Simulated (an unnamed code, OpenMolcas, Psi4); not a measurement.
SiHOCl2F at 14 levels of theory: results, times and hardware

SiHOCl2F has 6 atoms, and is taken here with a charge of +1 and with spin multiplicity 2. A run at the CCSD(T)/def2-SVP level (87 basis functions) needed 61 s in the unnamed code, on 1 thread of an AMD EPYC 9R45 (Zen 5).

Neighbour distances: Si–Cl 2.01 to 2.03 Å, Si–F 1.58 Å, Si–O 1.61 Å, O–H 0.96 Å. Single points, run with the unnamed code. Settings: def2-SVP (87 functions); unrestricted. Each run used 1 thread of an AMD EPYC 9R45 (Zen 5).

Method   Energy (hartree)  Correlation energy (hartree)  Wall time  Notes
PBE      −1384.14269       –                             11 s
revPBE   −1384.54481       –                             11 s
r²SCAN   −1384.67435       –                             28 s
HF       −1382.08198       –                             12 s
B3LYP    −1384.86574       –                             20 s
PBE0     −1384.22470       –                             15 s
ωB97M-V  −1384.71343       –                             2.8 min
B2PLYP   −1384.26440       –                             23 s       17 frozen orbitals
MP2      −1382.78367       −0.70169                      14 s       17 frozen orbitals
RPA@PBE  −1383.15737       −1.15899                      20 s       17 frozen orbitals
CCSD(T)  −1382.84267       −0.76069                      61 s       17 frozen orbitals

No ratio to PBE is drawn for the higher levels, because of different settings or searches for a lower state. MP2 gives 92 % of the correlation energy of CCSD(T). The T1 diagnostic reaches 0.059, so coupled cluster is less dependable here than usual.

The geometry is the same as above. Single points, run with Psi4 1.11. Settings: def2-SVP (87 functions); unrestricted.

Method      Energy (hartree)  Correlation energy (hartree)  Hardware                                       Notes
PBE         −1384.14269       –                             1 thread, AMD EPYC 7R43 (Zen 3)                also forces
r²SCAN      −1384.67418       –                             1 thread, AMD EPYC 7R43 (Zen 3)                also forces
HF          −1382.07271       –                             1 thread, AMD EPYC 7R43 (Zen 3)                also forces
B3LYP       −1384.86574       –                             1 thread, Intel Xeon 6975P-C (Granite Rapids)
DSD-PBEP86  −1383.54471       –                             1 thread, Intel Xeon 6975P-C (Granite Rapids)  17 frozen orbitals; density fitting for correlation
MP2         −1382.79119       −0.71848                      1 thread, AMD EPYC 7R43 (Zen 3)                17 frozen orbitals
MP3         −1382.81617       −0.74346                      1 thread, Intel Xeon 6975P-C (Granite Rapids)  17 frozen orbitals
CCSD        −1382.82562       −0.75291                      1 thread, AMD EPYC 7R43 (Zen 3)                17 frozen orbitals

MP2 gives 95 % of the correlation energy of CCSD.

The geometry is the same as above. Single points, computed with OpenMolcas 26.06. Settings: def2-SVP (87 functions). Each run used 1 thread of an Intel Xeon 6975P-C (Granite Rapids).

Method   Energy (hartree)  Notes
PBE      −1384.14269       unrestricted
r²SCAN   −1384.67438       unrestricted
HF       −1382.08198       unrestricted
PBE0     −1384.22470       unrestricted
CCSD(T)  −1382.84267       17 frozen orbitals; restricted open-shell

The CCSD(T) (unnamed code) run was launched with:
    dft run in.yaml --threads 1 --pin off --max-ram 3480MiB --events-out events.jsonl --progress --plain --runs-dir runs

Each time is the wall time of a single run on a shared host, where other jobs can slow it. The unnamed code was a development build of December 2026, and later builds may differ in speed. Unless noted, its times include a search for a lower state from other starts. The results hold for the settings shown, and need not be converged.
